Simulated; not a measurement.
Hg2S2: results and run times by method

Hg2S2 has 4 atoms, and is taken here as neutral and with spin multiplicity 3, which need not be its ground state. A run at the RPA@PBE/def2-TZVP level (160 basis functions) needed 6.0 s, on 4 threads of an Arm Neoverse V2, building on an earlier run.

Neighbour distances: Hg–S 2.53 Å. Single points, computed with an electronic-structure code. Settings: def2-TZVP (160 functions); unrestricted; no search from other starts; core potential; started from an earlier run. Each one ran with 4 threads of an Arm Neoverse V2.

Method      Energy (hartree)  Correlation energy (hartree)  Wall time  Notes
LDA         −1100.20448       –                             1.8 s
PBE-D4      −1103.10689       –                             3.1 s
B97M-V      −1103.13353       –                             14 s
r²SCAN-D4   −1103.44617       –                             8.0 s
PBE0-D4     −1103.07732       –                             4.9 s
r²SCANh-D4  −1103.39170       –                             10 s
ωB97X-V     −1103.13989       –                             39 s
PBE-QIDH    −1102.52142       –                             9.5 s      10 frozen orbitals
RPA@PBE     −1101.69866       −1.69017                      6.0 s      10 frozen orbitals

No ratio to PBE-D4 is drawn for the higher levels, because of a start from an earlier run.

The RPA@PBE run was launched with:
    dft run in.yaml --threads 4 --pin off --events-out ev --progress --plain --max-ram 3916MiB

Times are wall-clock times, each measured once on a shared host, where other jobs can slow it. The program was a development build of December 2026, and later builds may differ in speed. The results hold for the settings shown, and need not be converged.
